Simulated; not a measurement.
# How long does CCSD(T) take for CH3SSi?

CH3SSi has 6 atoms, and is taken here as neutral and with spin multiplicity 2. A run at the CCSD(T)/def2-TZVPP level (157 basis functions) took 93 s, on 2 threads of an Arm Neoverse N1. Every run below took under five minutes.

Neighbour distances: Si–S 1.95 Å, Si–C 1.89 Å, C–H 1.09 Å. Single points, computed with an electronic-structure code. Settings: def2-TZVPP (157 functions); unrestricted. Each one ran with 2 threads of an Arm Neoverse N1.
- PBE-D4: 4.4 s; energy −727.25013 hartree
- r²SCAN-D4: 11 s; energy −727.54262 hartree
- B3LYP-D4: 6.0 s; energy −727.66576 hartree
- PBE0-D4: 6.5 s; energy −727.31131 hartree
- ωB97M-V: 21 s; energy −727.54938 hartree
- CCSD(T) (11 frozen orbitals): 93 s; energy −726.60472 hartree, correlation energy −0.49863 hartree

No ratio to PBE-D4 is drawn for the higher levels, because of different settings or searches for a lower state.

The CCSD(T) run was launched with `dft run in.yaml --threads 2 --pin off --events-out ev --progress --plain --max-ram 4352MiB`.

Times are wall-clock times, each measured once on a shared host, where other jobs can slow it. The program was a development build of December 2026, and later builds may differ in speed. Unless noted, its times include a search for a lower state from other starts. Results belong to these settings; their convergence is not shown here.
